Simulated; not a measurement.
# The cost of calculations on C12H16OTi

C12H16OTi has 30 atoms, and is taken here as neutral and with spin multiplicity 3, which need not be its ground state. A run at the PBE0-D4/def2-TZVP level (544 basis functions) finished in 16 s, on one NVIDIA H100 GPU and 2 threads of an AMD EPYC 7R13 (Zen 3). Every run below took under a minute.

Neighbour distances include: Ti–O 1.82 Å, Ti–C 2.17 to 2.44 Å, C–O 1.38 Å, C–C 1.41 to 1.42 Å. Single points, computed with an electronic-structure code. Settings: def2-TZVP (544 functions); unrestricted; no search from other starts; density fitting. Each one ran with one NVIDIA H100 GPU and 2 threads of an AMD EPYC 7R13 (Zen 3).
- PBE-D4 (started from an earlier run): 7.5 s; energy −1390.87238 hartree
- r²SCAN-D4 (started from an earlier run): 13 s; energy −1391.43212 hartree
- PBE0-D4: 16 s; energy −1390.92644 hartree

No ratio to PBE-D4 is drawn for r²SCAN-D4 or PBE0-D4, because of different settings or a start from an earlier run.

The PBE0-D4 run was launched with `dft run in.yaml --threads 2 --pin off --events-out ev --progress --plain --max-ram 32768MiB --backend cuda --devices 0, --max-vram 18GiB`.

Each time is the wall time of a single run on a host shared with other jobs, which makes it rough. Other jobs may have used the GPU too. The times of the program are those of a development build of December 2026. Results belong to these settings; their convergence is not shown here.
